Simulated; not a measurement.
C5H4N2S at 2 levels of theory: results, times and hardware

C5H4N2S (SMILES C#CCc1ncsn1) has 12 atoms, and is taken here as neutral and with spin multiplicity 1. A run at the r²SCAN-D4/def2-SVP level (136 basis functions) needed 2.1 s, on 4 threads of an Arm Neoverse V1. Every run below took under ten seconds.

Neighbour distances include: N–S 1.63 Å, C–S 1.73 Å, C–N 1.29 to 1.35 Å, C–C 1.20 to 1.49 Å. Single points, computed with an electronic-structure code. Each one ran with 4 threads of an Arm Neoverse V1.

Method     Basis                     Energy (hartree)  Wall time  Notes
r²SCAN-D4  def2-SVP (136 functions)  −699.99920        2.1 s      no search from other starts
HF         STO-3G (48 functions)     −689.89551        0.24 s

No cost ratio is given, since the runs differ in settings.

The r²SCAN-D4/def2-SVP run was launched with:
    dft run input.yaml --threads 4 --pin off --max-ram 7830MiB --events-out events.jsonl --progress --plain --runs-dir runs

Each time is the wall time of a single run on a shared host, where other jobs can slow it. The program was a development build of December 2026, and later builds may differ in speed. Unless noted, its times include a search for a lower state from other starts. Results belong to these settings; their convergence is not shown here.
